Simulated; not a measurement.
# The cost of calculations on Ga2H2O2F4

Ga2H2O2F4 has 10 atoms, and is taken here as neutral and with spin multiplicity 1. A run at the CCSD(T)/def2-TZVPP level (310 basis functions) needed 17 s, on one NVIDIA H100 GPU and 2 threads of an AMD EPYC 7R13 (Zen 3). Every run below took under a minute.

Neighbour distances: Ga–Ga 2.88 Å, Ga–F 1.74 Å, Ga–O 1.92 Å, O–H 0.96 Å. Single points, run with an electronic-structure code. Each run used one NVIDIA H100 GPU and 2 threads of an AMD EPYC 7R13 (Zen 3).

| Method | Basis | Energy (hartree) | Correlation energy (hartree) | HOMO–LUMO gap (eV) | Wall time | Notes |
| --- | --- | --- | --- | --- | --- | --- |
| LDA | def2-TZVPP (310 functions) | −4391.64958 | – | 6.17 | 3.1 s |  |
| revPBE-D4 | def2-TZVPP (310 functions) | −4400.83084 | – | 6.31 | 3.7 s |  |
| B97M-V | def2-TZVPP (310 functions) | −4400.36391 | – | 6.98 | 4.3 s |  |
| r²SCAN-D4 | def2-TZVPP (310 functions) | −4401.05419 | – | 7.13 | 5.0 s | also forces |
| HSE06-D4 | def2-TZVPP (310 functions) | −4400.23389 | – | 8.42 | 4.3 s |  |
| LC-ωPBE | def2-TZVPP (310 functions) | −4400.50126 | – | 14.42 | 3.9 s |  |
| PBE0-D4 | def2-TZVPP (310 functions) | −4400.25723 | – | 9.20 | 4.0 s |  |
| B2PLYP | def2-TZVPP (310 functions) | −4400.28056 | – | – | 4.6 s | 24 frozen orbitals |
| MP2 | def2-QZVPP (580 functions) | −4398.39140 | −2.55901 | – | 10 s | 24 frozen orbitals |
| RPA@PBE | def2-TZVPP (310 functions) | −4398.42744 | −2.84965 | – | 4.1 s | 24 frozen orbitals |
| CCSD(T) | def2-TZVPP (310 functions) | −4397.70204 | −1.97711 | – | 17 s | 24 frozen orbitals |

No ratio to LDA/def2-TZVPP is drawn for the higher levels, because of different settings or a GPU on a shared host.

The CCSD(T)/def2-TZVPP run was launched with `dft run in.yaml --threads 2 --pin off --events-out ev --progress --plain --max-ram 22528MiB --backend cuda --devices 0, --max-vram 18GiB`.

Times are wall-clock times, each measured once on a shared host, where other jobs can slow it. Other jobs may have used the GPU too. The program was a development build of December 2026, and later builds may differ in speed. Unless noted, its times include a search for a lower state from other starts. The results hold for the settings shown, and need not be converged.
